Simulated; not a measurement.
# The cost of calculations on InSiNH5Cl3

InSiNH5Cl3 (SMILES N[SiH](Cl)[Cl+][InH2-][Cl]) has 11 atoms, and is taken here as neutral and with spin multiplicity 1. A run at the r²SCAN-D4/def2-SVP level (137 basis functions) needed 3.9 s, on 2 threads of an Arm Neoverse V2. Every run below took under ten seconds.

Neighbour distances include: In–Cl 2.32 to 2.57 Å, Si–Cl 1.99 to 2.09 Å, Si–N 1.70 Å, In–H 1.69 Å. Single points, run with an electronic-structure code. Hardware for each run: 2 threads of an Arm Neoverse V2.

| Method | Basis | Energy (hartree) | HOMO–LUMO gap (eV) | Wall time | Notes |
| --- | --- | --- | --- | --- | --- |
| r²SCAN-D4 | def2-SVP (137 functions) | −1917.50750 | 5.71 | 3.9 s | no search from other starts; core potential |
| HF | STO-3G (73 functions) | −7389.08947 | – | 0.76 s |  |

No ratio is drawn from the two times, since the runs differ in settings.

The r²SCAN-D4/def2-SVP run was launched with `dft run input.yaml --threads 2 --pin off --max-ram 6090MiB --events-out events.jsonl --progress --plain --runs-dir runs`.

Times are wall-clock times, each measured once on a shared host, where other jobs can slow it. The times of the program are those of a development build of December 2026. Unless noted, its times include a search for a lower state from other starts. Results belong to these settings; their convergence is not shown here.
